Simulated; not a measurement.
# The cost of calculations on C3H6OSe

C3H6OSe (SMILES C[Se]CC=O) has 11 atoms, and is taken here as neutral and with spin multiplicity 1. A run at the CCSD(T)/def2-SVP level (118 basis functions) needed 22 s, on 2 threads of an Intel Xeon at 2.7 GHz. Every run below took under a minute.

Neighbour distances: C–Se 1.96 to 1.98 Å, C–O 1.22 Å, C–C 1.50 Å, C–H 1.11 to 1.13 Å. Single points, run with an electronic-structure code. Each one ran with 2 threads of an Intel Xeon at 2.7 GHz.

| Method | Basis | Energy (hartree) | Correlation energy (hartree) | Wall time | Notes |
| --- | --- | --- | --- | --- | --- |
| MP2 | def2-TZVPP (256 functions) | −2592.87555 | −1.01483 | 11 s | 13 frozen orbitals |
| CCSD(T) | def2-SVP (118 functions) | −2592.24040 | −0.90248 | 22 s | 13 frozen orbitals |

No cost ratio is given, since the runs differ in settings.

Another geometry was used too. Neighbour distances: C–Se 1.96 to 1.98 Å, C–O 1.20 Å, C–C 1.49 Å, C–H 1.09 to 1.11 Å. Single point, computed with an electronic-structure code. Settings: def2-SVP (118 functions); no search from other starts. r²SCAN-D4 took 2.0 s on 2 threads of an Intel Xeon at 2.7 GHz. Result: energy −2594.13247 hartree.

The CCSD(T)/def2-SVP run was launched with `dft run input.yaml --threads 2 --pin off --max-ram 4350MiB --events-out events.jsonl --progress --plain --runs-dir runs`.

Each time is the wall time of a single run on a host shared with other jobs, which makes it rough. The times of the program are those of a development build of December 2026. Unless noted, its times include a search for a lower state from other starts. The results hold for the settings shown, and need not be converged.
